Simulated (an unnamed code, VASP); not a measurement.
# The cost of calculations on RbNb3

The system is a crystal of composition RbNb3. A run at the r²SCAN level (8 atoms, 3×3×3 k mesh) finished in 5.8 s in the unnamed code, on 1 thread of an Intel Xeon Platinum 8375C (Ice Lake).

Starting cell: 8 atoms, space group Pm-3n, edges of 5.539 Å, angles of 90°, 21.25 Å³ per atom. Relaxation of cell and atoms, run with VASP 6.6.1. Settings: plane waves to 500 eV with PAW (Nb_sv, Rb_sv); a 3×3×3 k mesh; no spin polarisation. PBE result: relaxed volume 20.68 Å³/atom, no gap.

Another cell: 8 atoms, space group Pm-3n, edges of 5.665 Å, angles of 90°, 22.73 Å³ per atom. Single point with forces and stress, computed with the unnamed code. Settings: plane waves to 500 eV with PAW; a 3×3×3 k mesh; no spin polarisation. r²SCAN took 5.8 s on 1 thread of an Intel Xeon Platinum 8375C (Ice Lake). Result: no gap, pressure −7.5 GPa.

The r²SCAN run was launched with `dft run input.yaml --threads 1 --pin off --max-ram 2560MiB --backend cpu --events-out ev --progress --plain --runs-dir out`.

Each time is the wall time of a single run on a host shared with other jobs, which makes it rough. The times of the unnamed code are those of a development build of December 2026. The results hold for the settings shown, and need not be converged.
